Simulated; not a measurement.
# GaAsH3 at 3 levels of theory: results, times and hardware

GaAsH3 (SMILES [Ga][AsH2].[H]) has 5 atoms, and is taken here as neutral and with spin multiplicity 2. A geometry optimisation at the PBE0/def2-TZVP level (114 basis functions) took 66 s, on 1 thread of an Intel Xeon Platinum 8488C (Sapphire Rapids).

Neighbour distances: Ga–As 2.83 Å, As–H 1.50 to 1.53 Å. No bond of normal length joins GaAsH2 and H, which come within 2.03 Å. Single points, run with an electronic-structure code. Settings: unrestricted. Hardware for each run: 1 thread of an Intel Xeon Platinum 8375C (Ice Lake).
- r²SCAN-D4 (def2-SVP, 79 functions; no search from other starts): 3.6 s; energy −4161.90673 hartree
- HF (STO-3G, 39 functions): 11 s; energy −4111.91445 hartree

No ratio is drawn from the two times, since the runs differ in settings. ⟨S²⟩ of the unrestricted determinant reaches 1.16, against 0.75 for a pure spin state.

Neighbour distances at the start: Ga–As 2.72 Å, As–H 1.52 Å. No bond of normal length joins GaAsH2 and H, which come within 1.92 Å. Geometry optimisation, run with an electronic-structure code. Settings: def2-TZVP (114 functions); unrestricted. PBE0 took 66 s on 1 thread of an Intel Xeon Platinum 8488C (Sapphire Rapids). Result: energy −4161.96893 hartree, dipole 0.57 D.

The PBE0/def2-TZVP run was launched with `dft run in.yaml --threads 1 --pin off --events-out ev --progress --plain --max-ram 2176MiB`.

Each time is the wall time of a single run on a host shared with other jobs, which makes it rough. The program was a development build of December 2026, and later builds may differ in speed. Unless noted, its times include a search for a lower state from other starts. The results hold for the settings shown, and need not be converged.
